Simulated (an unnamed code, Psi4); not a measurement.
# What CCSD(T) cost for CF3GeN

CF3GeN (SMILES N#[C][Ge]([F])([F])[F]) has 6 atoms, and is taken here as neutral and with spin multiplicity 1. A run at the CCSD(T)/def2-TZVPP level (203 basis functions) took 35 s in the unnamed code, on 4 threads of an Arm Neoverse V2.

Neighbour distances: Ge–F 1.69 Å, Ge–C 1.89 Å, C–N 1.15 Å. Single points, run with the unnamed code. Each one ran with 4 threads of an Arm Neoverse V2.

| Method | Basis | Energy (hartree) | Correlation energy (hartree) | HOMO–LUMO gap (eV) | Dipole (D) | Wall time | Notes |
| --- | --- | --- | --- | --- | --- | --- | --- |
| LDA | def2-TZVPP (203 functions) | −2463.82196 | – | 6.81 | – | 0.75 s |  |
| BLYP-D4 | def2-TZVPP (203 functions) | −2469.69290 | – | 7.03 | – | 1.1 s |  |
| B97M-V | def2-TZVPP (203 functions) | −2469.15749 | – | 7.73 | – | 4.0 s |  |
| r²SCAN-D4 | def2-TZVPP (203 functions) | −2469.48178 | – | 7.66 | 0.84 | 2.7 s | also forces |
| BHLYP-D4 | def2-TZVPP (203 functions) | −2469.48556 | – | 11.92 | – | 1.9 s |  |
| HSE06-D4 | def2-TZVPP (203 functions) | −2468.98970 | – | 8.82 | – | 2.0 s |  |
| PBE0-D4 | def2-TZVPP (203 functions) | −2469.00525 | – | 9.62 | – | 1.6 s |  |
| PBE-QIDH | def2-TZVPP (203 functions) | −2468.63313 | – | – | – | 3.2 s | 14 frozen orbitals |
| MP2 | def2-QZVPP (374 functions) | −2468.02324 | −1.67381 | – | – | 11 s | 14 frozen orbitals |
| RPA@PBE | def2-TZVPP (203 functions) | −2468.14740 | −1.95088 | – | – | 2.9 s | 14 frozen orbitals |
| CCSD(T) | def2-TZVPP (203 functions) | −2467.64719 | −1.35827 | – | – | 35 s | 14 frozen orbitals |

At the same numerical settings on the same kind of machine, PBE-QIDH/def2-TZVPP took about 2.8 times as long as BLYP-D4/def2-TZVPP, RPA@PBE/def2-TZVPP about 2.5 times and CCSD(T)/def2-TZVPP about 30 times. No ratio to BLYP-D4/def2-TZVPP is drawn for r²SCAN-D4/def2-TZVPP or MP2/def2-QZVPP, since the runs differ in settings.

Another geometry was used too. Neighbour distances: Ge–F 1.69 to 1.70 Å, Ge–C 1.89 Å, C–N 1.15 Å. Single points, computed with Psi4 1.11. Settings: density fitting. Hardware for each run: 2 threads of an AMD EPYC 7R43 (Zen 3).

| Method | Basis | Energy (hartree) | Correlation energy (hartree) | HOMO–LUMO gap (eV) | Dipole (D) | Notes |
| --- | --- | --- | --- | --- | --- | --- |
| PBE-D4 | def2-TZVPP (203 functions) | −2468.96010 | – | 6.98 | 0.86 |  |
| r²SCAN-D4 | def2-TZVPP (203 functions) | −2469.48167 | – | 7.66 | 0.84 |  |
| B3LYP-D4 | def2-TZVPP (203 functions) | −2469.70905 | – | 9.08 | 0.81 |  |
| MP2 | def2-QZVPP (374 functions) | −2468.02269 | −1.67344 | – | – | 14 frozen orbitals; density fitting for correlation |
| CCSD(T) | def2-TZVPP (203 functions) | −2467.64791 | −1.35913 | – | – | 14 frozen orbitals; density fitting for correlation |

No ratio to PBE-D4/def2-TZVPP is drawn for the higher levels, since the runs differ in settings.

The CCSD(T)/def2-TZVPP (unnamed code) run was launched with `dft run in.yaml --threads 4 --pin off --events-out ev --progress --plain --max-ram 10444MiB`.

Times are wall-clock times, each measured once on a shared host, where other jobs can slow it. The times of the unnamed code are those of a development build of December 2026. Unless noted, its times include a search for a lower state from other starts. Results belong to these settings; their convergence is not shown here.
